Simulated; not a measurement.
# Timings for GaBSiHF: HF and r²SCAN

GaBSiHF (SMILES [F][Ga+][B-]#[SiH]) has 5 atoms, and is taken here as neutral and with spin multiplicity 1. A run at the r²SCAN-D4/def2-SVP level (83 basis functions) took 1.6 s, on 1 thread of an Intel Xeon Platinum 8375C (Ice Lake).

Neighbour distances: Ga–F 1.82 Å, Ga–B 2.02 Å, B–Si 1.81 Å, Si–H 1.49 Å. Single points, run with an electronic-structure code. Each run used 1 thread of an Intel Xeon Platinum 8375C (Ice Lake).

| Method | Basis | Energy (hartree) | HOMO–LUMO gap (eV) | Wall time | Notes |
| --- | --- | --- | --- | --- | --- |
| r²SCAN-D4 | def2-SVP (83 functions) | −2339.02096 | 2.41 | 1.6 s | no search from other starts |
| HF | STO-3G (38 functions) | −2309.22796 | – | 0.40 s |  |

No cost ratio is given, since the runs differ in settings.

The r²SCAN-D4/def2-SVP run was launched with `dft run input.yaml --threads 1 --pin off --max-ram 2610MiB --events-out events.jsonl --progress --plain --runs-dir runs`.

Each time is the wall time of a single run on a host shared with other jobs, which makes it rough. The times of the program are those of a development build of December 2026. Unless noted, its times include a search for a lower state from other starts. The results hold for the settings shown, and need not be converged.
